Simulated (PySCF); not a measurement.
# How long does PBE0 take for C6H10O?

C6H10O (SMILES COC1C=CC1C) has 17 atoms, and is taken here as neutral and with spin multiplicity 1. An NMR calculation at the PBE0/6-31++G** level (186 basis functions) needed 17 s in PySCF, on 1 thread of an Arm Neoverse V2.

Neighbour distances: C–O 1.40 Å, C–C 1.33 to 1.56 Å, C–H 1.07 to 1.10 Å. NMR calculations, run with PySCF 2.14.0 (with in-house routines). Settings: density fitting. Each run used 1 thread of an Arm Neoverse V2.
- PBE0 (6-31++G**, 186 functions): 17 s; mean C shielding 119.1 ppm, mean H shielding 28.29 ppm, HOMO–LUMO gap 7.23 eV
- WP04 (pcSseg-1, 169 functions): 15 s; mean C shielding 90.0 ppm, mean H shielding 28.66 ppm, HOMO–LUMO gap 6.48 eV

No ratio is drawn from the two times, since the runs differ in settings.

Each time is the wall time of a single run on a shared host, where other jobs can slow it. Results belong to these settings; their convergence is not shown here.
